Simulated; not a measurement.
# B9N9H24: results and run times by method

B9N9H24 has 42 atoms, and is taken here as neutral and with spin multiplicity 1. A run at the RPA@PBE/def2-SVP level (372 basis functions) needed 7.5 s, on one NVIDIA H100 GPU and 2 threads of an AMD EPYC 7R13 (Zen 3), building on an earlier run. Every run below took under a minute.

Neighbour distances: B–N 1.57 to 1.62 Å, N–H 1.03 Å, B–H 1.23 Å. Single points, run with an electronic-structure code. Settings: no search from other starts. Each one ran with one NVIDIA H100 GPU and 2 threads of an AMD EPYC 7R13 (Zen 3).

| Method | Basis | Energy (hartree) | Correlation energy (hartree) | HOMO–LUMO gap (eV) | Wall time | Notes |
| --- | --- | --- | --- | --- | --- | --- |
| PBE-D4 | def2-SVP (372 functions) | −730.07497 | – | 5.74 | 6.5 s | started from an earlier run |
| r²SCAN-D4 | def2-TZVP (702 functions) | −731.38823 | – | 6.12 | 14 s | density fitting; started from an earlier run |
| HF | STO-3G (114 functions) | −718.04201 | – | 22.90 | 8.0 s |  |
| B3LYP-D4 | def2-TZVP (702 functions) | −731.91819 | – | 6.90 | 12 s | density fitting; started from an earlier run |
| PBE0-D4 | def2-SVP (372 functions) | −730.20279 | – | 8.04 | 7.0 s | started from an earlier run |
| ωB97M-V | 6-31++G** (468 functions) | −731.29627 | – | – | 12 s | density fitting |
| MP2 | def2-SVP (372 functions) | −728.70525 | −2.42785 | – | 6.0 s | 18 frozen orbitals; started from an earlier run |
| RPA@PBE | def2-SVP (372 functions) | −730.04210 | −3.90736 | – | 7.5 s | 18 frozen orbitals; started from an earlier run |

No ratio to PBE-D4/def2-SVP is drawn for the higher levels, because of different settings or a start from an earlier run.

The RPA@PBE/def2-SVP run was launched with `dft run in.yaml --threads 2 --pin off --events-out ev --progress --plain --max-ram 32768MiB --backend cuda --devices 0, --max-vram 18GiB`.

Each time is the wall time of a single run on a shared host, where other jobs can slow it. Other jobs may have used the GPU too. The program was a development build of December 2026, and later builds may differ in speed. The results hold for the settings shown, and need not be converged.
